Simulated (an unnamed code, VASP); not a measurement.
# How long does r²SCAN take for NaTl2H3?

The system is a crystal of composition NaTl2H3. A relaxation of cell and atoms at the r²SCAN+rVV10 level (6 atoms, 12×12×4 k mesh) needed 2.3 h in VASP, with 1 MPI rank on an Intel Xeon.

Starting cell: 6 atoms, space group P3m1, edges of 3.706, 3.706 and 9.029 Å, angles of 90°, 90° and 120°, 17.90 Å³ per atom. Relaxation of cell and atoms, computed with VASP 6.6.1. Settings: plane waves to 550 eV with PAW (H, Na_pv, Tl_d); a 12×12×4 k mesh; no spin polarisation. r²SCAN+rVV10 took 2.3 h with 1 MPI rank on an Intel Xeon. Result: relaxed volume 18.12 Å³/atom, no gap.

The time of r²SCAN+rVV10 includes a first relaxation with PBE, which took 17 min.

Starting cell: 6 atoms, space group P1, edges of 3.756, 3.753 and 9.058 Å, angles of 90.2°, 91.1° and 120.7°, 18.29 Å³ per atom. Relaxation of cell and atoms, computed with the unnamed code. Settings: plane waves to 420 eV with PAW; a 6×6×2 k mesh; no spin polarisation; PBEsol. Result: relaxed volume 17.87 Å³/atom, no gap.

Each step of the r²SCAN+rVV10 run was launched with `mpirun -np 1 vasp_std > vasp.out`.

Times are wall-clock times, each measured once on a host shared with other jobs, which makes it rough. The results hold for the settings shown, and need not be converged.
